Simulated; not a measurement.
# Timings for ZnHCl: PBE, full CI and more

ZnHCl (SMILES [Cl][ZnH]) has 3 atoms, and is taken here as neutral and with spin multiplicity 3, which need not be its ground state. A run at the full CI/STO-3G level (28 basis functions) needed 3.3 min, on 1 thread of an Arm Neoverse V1.

Neighbour distances: Zn–Cl 2.10 Å, Zn–H 1.52 Å. Single points, computed with an electronic-structure code. Settings: STO-3G (28 functions); unrestricted. Each run used 1 thread of an Arm Neoverse V1.

| Method | Energy (hartree) | Correlation energy (hartree) | Wall time | Notes |
| --- | --- | --- | --- | --- |
| PBE | −2213.91073 | – | 68 s |  |
| revPBE | −2214.21757 | – | 73 s |  |
| HF | −2212.55959 | – | 9.6 s |  |
| B3LYP | −2214.43918 | – | 44 s |  |
| BHLYP | −2214.50430 | – | 48 s |  |
| CAM-B3LYP | −2214.47598 | – | 31 s |  |
| MP2 | −2212.59704 | −0.03745 | 25 s | 10 frozen orbitals |
| CCSD(T) | −2212.64296 | −0.08337 | 26 s | 10 frozen orbitals |
| full CI | −2212.64803 | – | 3.3 min | 10 frozen orbitals |

No ratio to PBE is drawn for the higher levels, because of different settings or searches for a lower state. ⟨S²⟩ of the unrestricted determinant reaches 2.57, against 2.00 for a pure spin state. MP2 gives 45 % of the correlation energy of CCSD(T).

The full CI run was launched with `dft run input.yaml --threads 1 --pin off --max-ram 2610MiB --events-out events.jsonl --progress --plain --runs-dir runs`.

Times are wall-clock times, each measured once on a host shared with other jobs, which makes it rough. The program was a development build of December 2026, and later builds may differ in speed. Unless noted, its times include a search for a lower state from other starts. Results belong to these settings; their convergence is not shown here.
